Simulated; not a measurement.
# Timings for ReS2: PBE, CCSD(T) and more

ReS2 has 3 atoms, and is taken here with a charge of +1 and with spin multiplicity 1. A run at the CCSD(T)/def2-TZVPP level (140 basis functions) finished in 14 s, on 4 threads of an Arm Neoverse V2, building on an earlier run. Every run below took under a minute.

Neighbour distances: Re–S 1.97 Å, S–S 1.84 Å. Single points, run with an electronic-structure code. Settings: no search from other starts; core potential; started from an earlier run. Hardware for each run: 4 threads of an Arm Neoverse V2.

| Method | Basis | Energy (hartree) | Correlation energy (hartree) | HOMO–LUMO gap (eV) | Wall time | Notes |
| --- | --- | --- | --- | --- | --- | --- |
| PBE-D4 | def2-TZVP (114 functions) | −874.00192 | – | – | 4.3 s | also forces |
| r²SCAN-D4 | def2-TZVP (114 functions) | −874.26330 | – | 0.72 | 4.6 s |  |
| B3LYP-D4 | def2-TZVP (114 functions) | −874.34340 | – | 2.41 | 3.6 s |  |
| PBE0-D4 | def2-TZVP (114 functions) | −873.98975 | – | 2.94 | 3.4 s |  |
| ωB97M-V | def2-TZVP (114 functions) | −874.13193 | – | 7.66 | 25 s |  |
| CCSD(T) | def2-TZVPP (140 functions) | −873.05531 | −0.86652 | – | 14 s | 10 frozen orbitals |

No ratio to PBE-D4/def2-TZVP is drawn for the higher levels, since the runs differ in settings.

The CCSD(T)/def2-TZVPP run was launched with `dft run in.yaml --threads 4 --pin off --events-out ev --progress --plain --max-ram 3916MiB`.

Times are wall-clock times, each measured once on a host shared with other jobs, which makes it rough. The times of the program are those of a development build of December 2026. The results hold for the settings shown, and need not be converged.
